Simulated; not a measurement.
# What PBE and CCSD(T) cost for C4H5I

C4H5I (SMILES C=C=C(C)I) has 10 atoms, and is taken here as neutral and with spin multiplicity 1. A run at the CCSD(T)/def2-TZVPP level (244 basis functions) finished in 4.0 min, on 4 threads of an Arm Neoverse V1.

Neighbour distances: C–I 2.11 Å, C–C 1.29 to 1.49 Å, C–H 1.09 Å. Single points, computed with an electronic-structure code. Settings: core potential. Each run used 4 threads of an Arm Neoverse V1.

| Method | Basis | Energy (hartree) | Correlation energy (hartree) | HOMO–LUMO gap (eV) | Dipole (D) | Wall time | Notes |
| --- | --- | --- | --- | --- | --- | --- | --- |
| PBE-D4 | def2-TZVPP (244 functions) | −452.92692 | – | 3.49 | 1.54 | 2.6 s | also forces |
| r²SCAN-D4 | def2-TZVPP (244 functions) | −453.16091 | – | 3.85 | 1.66 | 5.5 s | also forces |
| B3LYP-D4 | def2-TZVPP (244 functions) | −453.25574 | – | 5.03 | 1.54 | 4.8 s | also forces |
| PBE0-D4 | def2-TZVPP (244 functions) | −452.96533 | – | 5.45 | – | 3.0 s |  |
| ωB97X-V | def2-TZVPP (244 functions) | −453.07672 | – | 9.78 | – | 8.0 s |  |
| B2PLYP | def2-TZVPP (244 functions) | −452.82846 | – | – | – | 6.5 s | 8 frozen orbitals |
| MP2 | def2-QZVPP (460 functions) | −452.39814 | −1.35501 | – | – | 29 s | 8 frozen orbitals |
| CCSD(T) | def2-TZVPP (244 functions) | −452.22113 | −1.18600 | – | – | 4.0 min | 8 frozen orbitals |

At the same numerical settings on the same kind of machine, r²SCAN-D4/def2-TZVPP took about 2.2 times as long as PBE-D4/def2-TZVPP, and B3LYP-D4/def2-TZVPP about 1.9 times. No ratio to PBE-D4/def2-TZVPP is drawn for the other higher levels, since the runs differ in settings.

The CCSD(T)/def2-TZVPP run was launched with `dft run in.yaml --threads 4 --pin off --events-out ev --progress --plain --max-ram 10444MiB`.

Each time is the wall time of a single run on a shared host, where other jobs can slow it. The program was a development build of December 2026, and later builds may differ in speed. Unless noted, its times include a search for a lower state from other starts. The results hold for the settings shown, and need not be converged.
